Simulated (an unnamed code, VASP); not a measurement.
# What r²SCAN cost for PbSnF4

The system is a crystal of composition PbSnF4. A relaxation of cell and atoms at the r²SCAN+rVV10 level (6 atoms, 6×6×6 k mesh) finished in 31 s in the unnamed code, on 2 threads of an Arm Neoverse V1.

Starting cell: 6 atoms, space group F-43m, edges of 4.857 Å, angles of 60°, 13.50 Å³ per atom. Relaxation of cell and atoms, run with the unnamed code. Further output: fields on a grid. Settings: plane waves to 500 eV with PAW; a 6×6×6 k mesh; no spin polarisation. r²SCAN+rVV10 took 31 s on 2 threads of an Arm Neoverse V1. Result: relaxed volume 13.43 Å³/atom, gap 0.82 eV.

The cell is the same as at the start above. Single point with forces and stress, run with VASP 6.6.1. Settings: plane waves to 600 eV with PAW (F, Pb_d, Sn_d); a 6×6×6 k mesh; no spin polarisation; PBEsol. Result: gap 0.39 eV, pressure −0.3 GPa.

The r²SCAN+rVV10 run was launched with `dft run input.yaml --threads 2 --pin off --max-ram 2211MiB --backend cpu --events-out ev --progress --plain --runs-dir out`.

Each time is the wall time of a single run on a host shared with other jobs, which makes it rough. The unnamed code was a development build of December 2026, and later builds may differ in speed. Gaps are read on the k mesh, which can miss the band edges. Results belong to these settings; their convergence is not shown here.
